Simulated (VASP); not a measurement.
# Ba2CoSi2O7 at 2 levels of theory: results, times and hardware

The system is a periodic cell of composition Ba2CoSi2O7. A run at the r²SCAN+U level (24 atoms, 4×4×5 k mesh) took 5.2 min in VASP, on one NVIDIA H100 GPU and 4 MPI ranks on an AMD EPYC 7R13 (Zen 3). Every run below took under ten minutes.

Cell: 24 atoms, space group P-42_1m, edges of 8.171, 8.171 and 5.337 Å, angles of 90°, 14.85 Å³ per atom. Single points with forces and stress, computed with VASP 6.6.1. Each one ran with one NVIDIA H100 GPU and 4 MPI ranks on an AMD EPYC 7R13 (Zen 3).
- PBE (plane waves to 520 eV with PAW (Ba_sv, Co, O, Si); 3×3×4 mesh; spin-polarised; symmetry off; also populations and field gradients): 8.2 min; gap 0.83 eV, pressure 6.8 GPa, largest force 0.682 eV/Å, net moment 6.00 μB
- r²SCAN+U (plane waves to 660 eV with PAW (Ba_sv, Co, O, Si); 4×4×5 mesh; U = 3 eV on Co; no spin polarisation): 5.2 min; no gap, pressure 2.5 GPa, largest force 0.726 eV/Å

No cost ratio is given, since the runs differ in settings. The forces show that the atoms are well away from equilibrium. The time of r²SCAN+U includes a first step with PBE, which took 2.9 min. A busy host probably lengthened the run of PBE.

Each step of the r²SCAN+U run was launched with `mpirun -np 4 vasp_std > vasp.out`.

Times are wall-clock times, each measured once on a shared host, where other jobs can slow it. Other jobs may have used the GPU too. Gaps are read on the k mesh, which can miss the band edges. Results belong to these settings; their convergence is not shown here.
